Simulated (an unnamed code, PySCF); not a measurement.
# What CCSD(T) cost for C5H9ClO

C5H9ClO (SMILES CCC(=O)CCCl) has 16 atoms, and is taken here as neutral and with spin multiplicity 1. A run at the CCSD(T)/def2-SVP level (147 basis functions) took 34 s in the unnamed code, on 4 threads of an Arm Neoverse V2.

Neighbour distances: C–Cl 1.78 Å, C–O 1.20 Å, C–C 1.51 to 1.52 Å, C–H 1.09 Å. TDDFT calculations with polarisability, computed with PySCF 2.14.0 (with in-house routines). Settings: def2-SVPD (222 functions); density fitting.

| Method | Lowest singlet excitation (eV) | HOMO–LUMO gap (eV) | Notes |
| --- | --- | --- | --- |
| BLYP | 4.35 | 4.18 | 6 singlets and 5 triplets; continuum solvent, cyclohexane |
| PW91 | 4.33 | 4.10 | 1 singlet and 5 triplets; Tamm–Dancoff |
| PBE0 | 4.55 | 6.83 | 6 singlets and 2 triplets; also fields on a grid |

No ratio to BLYP is drawn for PBE0, since the runs differ in settings.

Another geometry was used too. Neighbour distances: C–Cl 1.81 Å, C–O 1.21 Å, C–C 1.52 to 1.53 Å, C–H 1.10 to 1.11 Å. Single points, computed with the unnamed code. Each run used 4 threads of an Arm Neoverse V2.

| Method | Basis | Energy (hartree) | Correlation energy (hartree) | Wall time | Notes |
| --- | --- | --- | --- | --- | --- |
| MP2 | def2-TZVPP (354 functions) | −730.33291 | −1.26540 | 9.0 s | 11 frozen orbitals |
| CCSD(T) | def2-SVP (147 functions) | −729.72000 | −1.11570 | 34 s | 11 frozen orbitals |

No cost ratio is given, since the runs differ in settings.

Neighbour distances: C–Cl 1.78 Å, C–O 1.20 Å, C–C 1.51 to 1.52 Å, C–H 1.09 Å. Single point, computed with the unnamed code. Settings: def2-SVP (147 functions); no search from other starts. r²SCAN-D4 took 1.8 s on 4 threads of an Arm Neoverse V2. Result: energy −730.84647 hartree.

The CCSD(T)/def2-SVP run was launched with `dft run input.yaml --threads 4 --pin off --max-ram 7830MiB --events-out events.jsonl --progress --plain --runs-dir runs`.

Times are wall-clock times, each measured once on a host shared with other jobs, which makes it rough. The times of the unnamed code are those of a development build of December 2026. Unless noted, its times include a search for a lower state from other starts. Results belong to these settings; their convergence is not shown here.
